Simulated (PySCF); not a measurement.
# The cost of calculations on PbNH3F3

PbNH3F3 has 8 atoms, and is taken here with a charge of −1 and with spin multiplicity 1. A run at the CAM-B3LYP level (97 basis functions) took 16 s in PySCF, on 2 threads of an Intel Xeon at 2.5 GHz (Skylake/Cascade Lake), building on an earlier run. Every run below took under a minute.

Neighbour distances: Pb–F 2.11 Å, N–H 1.02 Å. No bond of normal length joins PbF3 and NH3, which come within 7.49 Å. Single points with forces, computed with PySCF 2.14.0. Settings: Pb def2-SVP with ECP60, F def2-SVP, N def2-SVP, H def2-SVP (97 functions); density fitting; started from an earlier run. Each run used 2 threads of an Intel Xeon at 2.5 GHz (Skylake/Cascade Lake).
- BP86: 13 s; energy −548.96955 hartree, HOMO–LUMO gap 3.35 eV
- CAM-B3LYP: 16 s; energy −548.68765 hartree, HOMO–LUMO gap 7.54 eV

No ratio is drawn from the two times, because of a start from an earlier run.

The CAM-B3LYP run was launched with `OMP_NUM_THREADS=2 python run.py`.

Times are wall-clock times, each measured once on a host shared with other jobs, which makes it rough. Results belong to these settings; their convergence is not shown here.
